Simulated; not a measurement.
Ga2Te3: results and run times by method

Ga2Te3 has 5 atoms, and is taken here as neutral and with spin multiplicity 1. A run at the CCSD(T)/def2-SVP level (142 basis functions) needed 37 s, on 4 threads of an AMD EPYC 7B13 (Zen 3), building on an earlier run. Every run below took under a minute.

Neighbour distances: Te–Te 2.85 Å, Ga–Te 2.42 to 3.13 Å, Ga–Ga 3.00 Å. Single points, computed with an electronic-structure code. Settings: no search from other starts; core potential; started from an earlier run. Hardware for each run: 4 threads of an AMD EPYC 7B13 (Zen 3).

Method      Basis                      Energy (hartree)  Correlation energy (hartree)  HOMO–LUMO gap (eV)  Dipole (D)  Wall time  Notes
PBE-D4      def2-TZVP (246 functions)  −4653.38049       –                             1.21                1.39        3.9 s      also forces
r²SCAN-D4   def2-TZVP (246 functions)  −4654.25067       –                             1.44                –           6.5 s
HF          def2-TZVP (246 functions)  −4647.65030       –                             7.30                –           8.5 s
PBE0-D4     def2-TZVP (246 functions)  −4653.49783       –                             2.73                –           8.0 s
r²SCAN0-D4  def2-TZVP (246 functions)  −4654.11174       –                             2.87                –           11 s
CCSD(T)     def2-SVP (142 functions)   −4647.91643       −0.79531                      –                   –           37 s       30 frozen orbitals

No ratio to PBE-D4/def2-TZVP is drawn for the higher levels, since the runs differ in settings.

The CCSD(T)/def2-SVP run was launched with:
    dft run in.yaml --threads 4 --pin off --events-out ev --progress --plain --max-ram 4787MiB

Times are wall-clock times, each measured once on a host shared with other jobs, which makes it rough. The program was a development build of December 2026, and later builds may differ in speed. The results hold for the settings shown, and need not be converged.
